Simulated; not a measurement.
# Sb2AsP: results and run times by method

Sb2AsP has 4 atoms, and is taken here with a charge of +1 and with spin multiplicity 2. A run at the PBE0-D4/def2-TZVP level (185 basis functions) took 1.7 min, on 4 threads of an Intel Xeon at 2.5 GHz, building on an earlier run. Every run below took under five minutes.

Neighbour distances: Sb–Sb 2.80 Å, Sb–As 2.63 Å, Sb–P 2.55 Å, As–P 2.35 Å. Single points, computed with an electronic-structure code. Settings: def2-TZVP (185 functions); unrestricted; no search from other starts; core potential; started from an earlier run. Each one ran with 4 threads of an Intel Xeon at 2.5 GHz.
- PBE-D4: 28 s; energy −3057.09033 hartree
- r²SCAN-D4: 43 s; energy −3057.71920 hartree
- PBE0-D4: 1.7 min; energy −3057.18665 hartree

No ratio to PBE-D4 is drawn for r²SCAN-D4 or PBE0-D4, because of a start from an earlier run.

The PBE0-D4 run was launched with `dft run in.yaml --threads 4 --pin off --events-out ev --progress --plain --max-ram 3916MiB`.

Each time is the wall time of a single run on a host shared with other jobs, which makes it rough. The program was a development build of December 2026, and later builds may differ in speed. The results hold for the settings shown, and need not be converged.
